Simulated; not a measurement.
# Ni2Si at 4 levels of theory: results, times and hardware

The system is a crystal of composition Ni2Si. A run at the HSE06 level (12 atoms, 4×6×4 k mesh) took 58 s, on 8 threads of an Intel Xeon 6975P-C (Granite Rapids). Every run below took under five minutes.

Cell: 12 atoms, space group Pnma, edges of 4.918, 3.698 and 7.008 Å, angles of 90°, 10.62 Å³ per atom. Single points with forces and stress, computed with an electronic-structure code. Settings: no spin polarisation. Hardware for each run: 8 threads of an Intel Xeon 6975P-C (Granite Rapids).

| Method | Basis | k mesh | Gap (eV) | Pressure (GPa) | Largest force (eV/Å) | Wall time |
| --- | --- | --- | --- | --- | --- | --- |
| PBEsol | PAW (an earlier set), 420 eV | 12×14×8 | none | 0.0 | 0.006 | 13 s |
| r²SCAN | PAW (an earlier set), 500 eV | 8×10×6 | none | 0.9 | 0.039 | 15 s |
| HSE06 | PAW (an earlier set), 420 eV | 4×6×4 | none | −0.4 | 0.235 | 58 s |

No ratio to PBEsol is drawn for r²SCAN or HSE06, since the runs differ in settings.

Starting cell: 12 atoms, space group Pnma, edges of 4.990, 3.720 and 7.030 Å, angles of 90°, 10.87 Å³ per atom. Relaxations of cell and atoms, computed with an electronic-structure code. Further output: fields on a grid. Settings: a 10×12×6 k mesh; no spin polarisation.

| Method | Basis | Relaxed volume (Å³/atom) | Gap (eV) | Wall time | Hardware |
| --- | --- | --- | --- | --- | --- |
| PBE | PAW, 420 eV | 11.04 | none | 1.9 min | 8 threads, AMD EPYC 7R43 (Zen 3) |
| r²SCAN | PAW (an earlier set), 500 eV | 10.67 | none | 3.3 min | 8 threads, Intel Xeon Platinum 8375C (Ice Lake) |

No ratio is drawn from the two times, since the runs differ in hardware and settings.

The HSE06 run was launched with `dft run input.yaml --threads 8 --pin off --max-ram 22528MiB --backend cpu --events-out ev --progress --plain --runs-dir out`.

Times are wall-clock times, each measured once on a shared host, where other jobs can slow it. The program was a development build of December 2026, and later builds may differ in speed. Results belong to these settings; their convergence is not shown here.
